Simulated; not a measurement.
# GeHSeF3 at 3 levels of theory: results, times and hardware

GeHSeF3 (SMILES F[Se][GeH]([F])[F]) has 6 atoms, and is taken here as neutral and with spin multiplicity 1. A run at the CCSD(T)/def2-SVP level (111 basis functions) needed 20 s, on 2 threads of an Arm Neoverse V1. Every run below took under a minute.

Neighbour distances: Ge–Se 2.34 Å, Se–F 1.78 Å, Ge–F 1.73 Å, Ge–H 1.53 Å. Single points, run with an electronic-structure code. Hardware for each run: 2 threads of an Arm Neoverse V1.

| Method | Basis | Energy (hartree) | Correlation energy (hartree) | Wall time | Notes |
| --- | --- | --- | --- | --- | --- |
| MP2 | def2-TZVPP (203 functions) | −4775.58149 | −1.26148 | 6.6 s | 21 frozen orbitals |
| CCSD(T) | def2-SVP (111 functions) | −4774.39694 | −1.03639 | 20 s | 21 frozen orbitals |

No cost ratio is given, since the runs differ in settings.

Another geometry was used too. Neighbour distances: Ge–Se 2.34 Å, Se–F 1.83 Å, Ge–F 1.75 Å, Ge–H 1.51 Å. Single point, run with an electronic-structure code. Settings: def2-SVP (111 functions); no search from other starts. r²SCAN-D4 took 2.0 s on 2 threads of an Arm Neoverse V1. Result: energy −4777.81851 hartree, HOMO–LUMO gap 2.79 eV.

The CCSD(T)/def2-SVP run was launched with `dft run input.yaml --threads 2 --pin off --max-ram 5220MiB --events-out events.jsonl --progress --plain --runs-dir runs`.

Times are wall-clock times, each measured once on a host shared with other jobs, which makes it rough. The program was a development build of December 2026, and later builds may differ in speed. Unless noted, its times include a search for a lower state from other starts. Results belong to these settings; their convergence is not shown here.
